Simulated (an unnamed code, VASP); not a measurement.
# LiLaSe2: results and run times by method

The system is a crystal of composition LiLaSe2. A relaxation of cell and atoms at the r²SCAN+rVV10 level (8 atoms, 6×4×4 k mesh) finished in 2.6 min in the unnamed code, on 4 threads of an Arm Neoverse V1.

Starting cell: 8 atoms, space group Pmmn, edges of 4.246, 5.861 and 8.087 Å, angles of 90°, 25.16 Å³ per atom. Relaxation of cell and atoms, computed with the unnamed code. Settings: plane waves to 500 eV with PAW; a 6×4×4 k mesh; no spin polarisation. r²SCAN+rVV10 took 2.6 min on 4 threads of an Arm Neoverse V1. Result: relaxed volume 25.97 Å³/atom, gap 2.27 eV.

The cell is the same as at the start above. Single point with forces and stress, computed with VASP 6.6.1. Settings: plane waves to 750 eV with PAW (La, Li_sv, Se); a 6×4×4 k mesh; no spin polarisation; PBEsol. Result: gap 1.82 eV, pressure 0.0 GPa.

The r²SCAN+rVV10 run was launched with `dft run input.yaml --threads 4 --pin off --max-ram 4608MiB --backend cpu --events-out ev --progress --plain --runs-dir out`.

Each time is the wall time of a single run on a host shared with other jobs, which makes it rough. The times of the unnamed code are those of a development build of December 2026. Gaps are read on the k mesh, which can miss the band edges. The results hold for the settings shown, and need not be converged.
